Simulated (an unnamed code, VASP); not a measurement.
# Ga6Si10C10N6 at 2 levels of theory: results, times and hardware

The system is an interface cell of composition Ga6Si10C10N6. A run at the HSE06 level (32 atoms, 3×4×1 k mesh) needed 1.9 min in the unnamed code, on 7 threads of an Arm Neoverse V2.

Cell: 32 atoms, edges of 5.223, 3.183 and 21.395 Å, angles of 90°. Single point with forces, populations and analysis of states, run with the unnamed code. Settings: plane waves to 420 eV with PAW; a 3×4×1 k mesh; no spin polarisation. HSE06 took 1.9 min on 7 threads of an Arm Neoverse V2. Result: gap 3.26 eV, largest force 0.139 eV/Å.

The cell is the same as above. Single point with forces and stress, run with VASP 6.6.1. Settings: plane waves to 520 eV with PAW (C, Ga_d, N, Si); a 4×6×1 k mesh; no spin polarisation; PBEsol. Result: gap 2.18 eV, largest force 0.027 eV/Å.

Each time is the wall time of a single run on a host shared with other jobs, which makes it rough. The times of the unnamed code are those of a development build of December 2026. Gaps lie between the cell's highest filled and lowest empty level on the k mesh. Results belong to these settings; their convergence is not shown here.
